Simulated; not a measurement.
# The cost of calculations on Y4

Y4 has 4 atoms, and is taken here with a charge of −1 and with spin multiplicity 4, which need not be its ground state. A run at the CCSD(T)/def2-SVPD level (136 basis functions) needed 5.6 min, on 4 threads of an Arm Neoverse V1, building on an earlier run.

Neighbour distances: Y–Y 3.21 to 3.23 Å. Single points, run with an electronic-structure code. Settings: unrestricted; no search from other starts. Hardware for each run: 4 threads of an Arm Neoverse V1.

| Method | Basis | Energy (hartree) | Correlation energy (hartree) | Wall time | Notes |
| --- | --- | --- | --- | --- | --- |
| PBE-D4 | def2-TZVPD (160 functions) | −153.15984 | – | 21 s | core potential; started from an earlier run |
| revPBE-D4 | def2-TZVPD (160 functions) | −153.26447 | – | 21 s | core potential; started from an earlier run |
| B97M-V | def2-TZVPD (160 functions) | −153.15755 | – | 2.0 min | core potential; started from an earlier run |
| r²SCAN-D4 | def2-TZVPD (160 functions) | −153.17248 | – | 59 s | core potential; started from an earlier run |
| HF | STO-3G (108 functions) | −13189.55423 | – | 14 s |  |
| LC-ωPBE | def2-TZVPD (160 functions) | −153.09703 | – | 36 s | core potential; started from an earlier run |
| PBE0-D4 | def2-TZVPD (160 functions) | −153.07204 | – | 26 s | core potential; started from an earlier run |
| ωB97X-V | def2-TZVPD (160 functions) | −152.93425 | – | 1.7 min | core potential; started from an earlier run |
| MP2 | def2-TZVPD (160 functions) | −152.25769 | −0.87546 | 17 s | no frozen orbitals; core potential; started from an earlier run |
| RPA@PBE | def2-TZVPD (160 functions) | −152.76622 | −1.55274 | 25 s | no frozen orbitals; core potential; started from an earlier run |
| CCSD(T) | def2-SVPD (136 functions) | −152.10137 | −0.76303 | 5.6 min | no frozen orbitals; core potential; started from an earlier run |

No ratio to PBE-D4/def2-TZVPD is drawn for the higher levels, because of different settings or a start from an earlier run. The highest filled level lies above zero in at least one run, where the extra charge is then held only by the finite basis. ⟨S²⟩ of the unrestricted determinant reaches 7.16, against 3.75 for a pure spin state. The T1 diagnostic reaches 0.086, so coupled cluster is less dependable here than usual.

The CCSD(T)/def2-SVPD run was launched with `dft run in.yaml --threads 4 --pin off --events-out ev --progress --plain --max-ram 3916MiB`.

Each time is the wall time of a single run on a host shared with other jobs, which makes it rough. The times of the program are those of a development build of December 2026. Results belong to these settings; their convergence is not shown here.
